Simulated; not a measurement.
# Timings for C2H3BSn: HF and r²SCAN

C2H3BSn (SMILES [BH]1[C]2=[CH][SnH]12) has 7 atoms, and is taken here as neutral and with spin multiplicity 1. A run at the r²SCAN-D4/def2-SVP level (83 basis functions) finished in 1.2 s, on 2 threads of an Arm Neoverse V2. Every run below took under ten seconds.

Neighbour distances include: Sn–C 2.43 to 2.51 Å, B–Sn 2.50 Å, C–C 1.27 Å, B–C 1.44 Å. Single points, run with an electronic-structure code. Hardware for each run: 2 threads of an Arm Neoverse V2.
- r²SCAN-D4 (def2-SVP, 83 functions; no search from other starts; core potential): 1.2 s; energy −316.98228 hartree
- HF (STO-3G, 45 functions): 0.32 s; energy −6064.04258 hartree

No ratio is drawn from the two times, since the runs differ in settings.

The r²SCAN-D4/def2-SVP run was launched with `dft run input.yaml --threads 2 --pin off --max-ram 4350MiB --events-out events.jsonl --progress --plain --runs-dir runs`.

Each time is the wall time of a single run on a host shared with other jobs, which makes it rough. The times of the program are those of a development build of December 2026. Unless noted, its times include a search for a lower state from other starts. Results belong to these settings; their convergence is not shown here.
